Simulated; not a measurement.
C9H5N: results and run times by method

C9H5N (SMILES C#Cc1cccnc1C#C) has 15 atoms, and is taken here as neutral and with spin multiplicity 1. A run at the CCSD(T)/def2-SVP level (165 basis functions) needed 3.9 min, on 2 threads of an Intel Xeon at 2.5 GHz (Skylake/Cascade Lake). Every run below took under five minutes.

Neighbour distances: C–N 1.34 to 1.35 Å, C–C 1.22 to 1.44 Å, C–H 1.08 to 1.10 Å. Single points, run with an electronic-structure code. Each one ran with 2 threads of an Intel Xeon at 2.5 GHz (Skylake/Cascade Lake).

Method   Basis                       Energy (hartree)  Correlation energy (hartree)  Wall time  Notes
MP2      def2-TZVPP (380 functions)  −399.74131        −1.57225                      86 s       10 frozen orbitals
CCSD(T)  def2-SVP (165 functions)    −399.13473        −1.40425                      3.9 min    10 frozen orbitals

No cost ratio is given, since the runs differ in settings.

Another geometry was used too. Neighbour distances: C–N 1.32 to 1.33 Å, C–C 1.20 to 1.42 Å, C–H 1.05 to 1.08 Å. Single point, run with an electronic-structure code. Settings: def2-SVP (165 functions); no search from other starts. r²SCAN-D4 took 7.8 s on 2 threads of an Intel Xeon at 2.5 GHz (Skylake/Cascade Lake). Result: energy −400.04083 hartree, HOMO–LUMO gap 3.91 eV.

The CCSD(T)/def2-SVP run was launched with:
    dft run input.yaml --threads 2 --pin off --max-ram 5220MiB --events-out events.jsonl --progress --plain --runs-dir runs

Each time is the wall time of a single run on a host shared with other jobs, which makes it rough. The program was a development build of December 2026, and later builds may differ in speed. Unless noted, its times include a search for a lower state from other starts. Results belong to these settings; their convergence is not shown here.
